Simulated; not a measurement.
# How long does CCSD(T) take for CClP?

CClP has 3 atoms, and is taken here as neutral and with spin multiplicity 3, which need not be its ground state. A run at the CCSD(T)/cc-pVDZ level (50 basis functions) took 10 s, on 1 thread of an Arm Neoverse V2. Every run below took under a minute.

Neighbour distances: C–Cl 1.63 Å, C–P 1.54 Å. Single points, computed with an electronic-structure code. Settings: cc-pVDZ (50 functions). Each one ran with 1 thread of an Arm Neoverse V2.

| Method | Energy (hartree) | Correlation energy (hartree) | Wall time | Notes |
| --- | --- | --- | --- | --- |
| PBE | −839.08003 | – | 6.0 s | unrestricted |
| revPBE | −839.31732 | – | 4.8 s | unrestricted |
| B97M-V | −839.26705 | – | 15 s | unrestricted |
| r²SCAN | −839.39543 | – | 12 s | unrestricted |
| HF | −837.94613 | – | 2.0 s | unrestricted |
| B3LYP | −839.50073 | – | 6.0 s | unrestricted |
| PBE0 | −839.14595 | – | 5.5 s | unrestricted |
| ωB97M-V | −839.41239 | – | 15 s | unrestricted |
| B2PLYP | −839.15141 | – | 4.8 s | 11 frozen orbitals; unrestricted |
| MP2 | −838.27089 | −0.33529 | 2.9 s | 11 frozen orbitals; restricted open-shell |
| RPA@PBE | −838.46797 | −0.55135 | 9.5 s | 11 frozen orbitals; unrestricted |
| CCSD(T) | −838.32041 | −0.37428 | 10 s | 11 frozen orbitals; unrestricted |

No ratio to PBE is drawn for the higher levels, because of different settings or searches for a lower state.

The CCSD(T) run was launched with `dft run in.yaml --threads 1 --pin off --events-out ev --progress --plain --max-ram 2393MiB`.

Times are wall-clock times, each measured once on a host shared with other jobs, which makes it rough. The times of the program are those of a development build of December 2026. Unless noted, its times include a search for a lower state from other starts. The results hold for the settings shown, and need not be converged.
